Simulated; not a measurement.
# The cost of calculations on Au2Cl2

Au2Cl2 has 4 atoms, and is taken here with a charge of +1 and with spin multiplicity 2. A run at the CCSD(T)/def2-SVP level (100 basis functions) finished in 39 s, on 4 threads of an Arm Neoverse V2, building on an earlier run. Every run below took under a minute.

Neighbour distances: Au–Au 3.15 Å, Au–Cl 2.43 Å. Single points, run with an electronic-structure code. Settings: unrestricted; no search from other starts; core potential; started from an earlier run. Each one ran with 4 threads of an Arm Neoverse V2.
- PBE-D4 (def2-TZVP, 154 functions; also forces): 2.7 s; energy −1191.34837 hartree
- r²SCAN-D4 (def2-TZVP, 154 functions): 9.0 s; energy −1191.68729 hartree
- BHLYP-D4 (def2-TZVP, 154 functions): 4.7 s; energy −1191.35715 hartree
- PBE0-D4 (def2-TZVP, 154 functions): 3.9 s; energy −1191.31885 hartree
- B2PLYP (def2-TZVP, 154 functions; 10 frozen orbitals): 6.0 s; energy −1190.96882 hartree
- CCSD(T) (def2-SVP, 100 functions; 10 frozen orbitals): 39 s; energy −1188.98047 hartree, correlation energy −0.95112 hartree

No ratio to PBE-D4/def2-TZVP is drawn for the higher levels, since the runs differ in settings.

The CCSD(T)/def2-SVP run was launched with `dft run in.yaml --threads 4 --pin off --events-out ev --progress --plain --max-ram 3916MiB`.

Times are wall-clock times, each measured once on a host shared with other jobs, which makes it rough. The program was a development build of December 2026, and later builds may differ in speed. Results belong to these settings; their convergence is not shown here.
